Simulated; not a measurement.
# How long does r²SCAN take for C2OS2?

C2OS2 (SMILES S=C=C=[O+][S-]) has 5 atoms, and is taken here as neutral and with spin multiplicity 3, which need not be its ground state. A run at the r²SCAN-D4/def2-SVP level (78 basis functions) took 7.8 s, on 1 thread of an Intel Xeon at 2.5 GHz (Skylake/Cascade Lake). Every run below took under ten seconds.

Neighbour distances: S–O 1.69 Å, C–S 1.61 Å, C–O 1.27 Å, C–C 1.23 Å. Single points, computed with an electronic-structure code. Settings: unrestricted. Each run used 1 thread of an Intel Xeon at 2.5 GHz (Skylake/Cascade Lake).
- r²SCAN-D4 (def2-SVP, 78 functions; no search from other starts): 7.8 s; energy −947.15029 hartree
- HF (STO-3G, 33 functions): 9.6 s; energy −934.85833 hartree

No ratio is drawn from the two times, since the runs differ in settings. ⟨S²⟩ of the unrestricted determinant reaches 2.24, against 2.00 for a pure spin state. A busy host probably lengthened the run of HF/STO-3G.

The r²SCAN-D4/def2-SVP run was launched with `dft run input.yaml --threads 1 --pin off --max-ram 2610MiB --events-out events.jsonl --progress --plain --runs-dir runs`.

Each time is the wall time of a single run on a host shared with other jobs, which makes it rough. The times of the program are those of a development build of December 2026. Unless noted, its times include a search for a lower state from other starts. Results belong to these settings; their convergence is not shown here.
